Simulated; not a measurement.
What PBE and r²SCAN cost for Mg14YCuO16

The system is a periodic cell of composition Mg14YCuO16. A run at the r²SCAN level (32 atoms, 3×3×5 k mesh) finished in 95 s, on 1 thread of an Arm Neoverse V2.

Cell: 32 atoms, space group P4/mmm, edges of 8.697, 8.697 and 4.323 Å, angles of 90°, 10.22 Å³ per atom. Single points with forces, stress, populations and field gradients, run with an electronic-structure code. Settings: a 3×3×5 k mesh; no spin polarisation. Hardware for each run: 1 thread of an Arm Neoverse V2.

Method  Basis        Gap (eV)  Pressure (GPa)  Largest force (eV/Å)  Wall time
PBE     PAW, 420 eV  0.28      −0.9            0.123                 56 s
r²SCAN  PAW, 500 eV  0.74      −5.8            0.108                 95 s

No cost ratio is given, since the runs differ in settings.

The r²SCAN run was launched with:
    dft run input.yaml --threads 1 --pin off --max-ram 2560MiB --backend cpu --events-out ev --progress --plain --runs-dir out

Times are wall-clock times, each measured once on a host shared with other jobs, which makes it rough. The program was a development build of December 2026, and later builds may differ in speed. Gaps are read on the k mesh, which can miss the band edges. The results hold for the settings shown, and need not be converged.
